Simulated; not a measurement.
# How long does CCSD(T) take for C4H12ClN?

C4H12ClN has 18 atoms, and is taken here with a charge of +1 and with spin multiplicity 2. A run at the CCSD(T)/def2-SVP level (148 basis functions) finished in 2.2 min, on 4 threads of an Arm Neoverse V1, building on an earlier run.

Neighbour distances: C–N 1.49 to 1.51 Å, C–H 1.11 to 1.13 Å. No bond of normal length joins C4H12N and Cl, which come within 2.22 Å. Single points, run with an electronic-structure code. Settings: unrestricted; no search from other starts. Each run used 4 threads of an Arm Neoverse V1.

| Method | Basis | Energy (hartree) | Correlation energy (hartree) | Wall time | Notes |
| --- | --- | --- | --- | --- | --- |
| PBE-D4 | def2-TZVP (264 functions) | −673.89319 | – | 9.0 s | started from an earlier run |
| PBE0-D4 | def2-TZVP (264 functions) | −673.96307 | – | 30 s |  |
| PBE-QIDH | def2-TZVP (264 functions) | −673.83084 | – | 20 s | 10 frozen orbitals; started from an earlier run |
| CCSD(T) | def2-SVP (148 functions) | −672.81563 | −0.99157 | 2.2 min | 10 frozen orbitals; started from an earlier run |

No ratio to PBE-D4/def2-TZVP is drawn for PBE0-D4/def2-TZVP, PBE-QIDH/def2-TZVP or CCSD(T)/def2-SVP, because of different settings or a start from an earlier run.

The CCSD(T)/def2-SVP run was launched with `dft run in.yaml --threads 4 --pin off --events-out ev --progress --plain --max-ram 4787MiB`.

Each time is the wall time of a single run on a shared host, where other jobs can slow it. The program was a development build of December 2026, and later builds may differ in speed. The results hold for the settings shown, and need not be converged.
